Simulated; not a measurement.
# CH2AlBO at 5 levels of theory: results, times and hardware

CH2AlBO (SMILES B#C[O][AlH2]) has 6 atoms, and is taken here as neutral and with spin multiplicity 1. A run at the B3LYP-D4/def2-TZVPP level (163 basis functions) took 2.6 s, on 2 threads of an Arm Neoverse V2.

Neighbour distances: Al–O 1.72 Å, C–O 1.25 Å, B–C 1.46 Å, Al–H 1.57 Å. Single points, run with an electronic-structure code. Settings: def2-TZVPP (163 functions). Each one ran with 2 threads of an Arm Neoverse V2.

| Method | Energy (hartree) | HOMO–LUMO gap (eV) | Wall time |
| --- | --- | --- | --- |
| PBE-D4 | −381.37012 | – | 2.4 s |
| r²SCAN-D4 | −381.56407 | – | 4.3 s |
| B3LYP-D4 | −381.70810 | – | 2.6 s |
| PBE0-D4 | −381.38463 | 2.03 | 2.1 s |
| ωB97M-V | −381.60320 | – | 15 s |

At the same numerical settings on the same kind of machine, r²SCAN-D4 took about 1.8 times as long as PBE-D4, and ωB97M-V about 6.4 times.

The B3LYP-D4 run was launched with `dft run in.yaml --threads 2 --pin off --events-out ev --progress --plain --max-ram 4352MiB`.

Each time is the wall time of a single run on a host shared with other jobs, which makes it rough. The program was a development build of December 2026, and later builds may differ in speed. Unless noted, its times include a search for a lower state from other starts. Results belong to these settings; their convergence is not shown here.
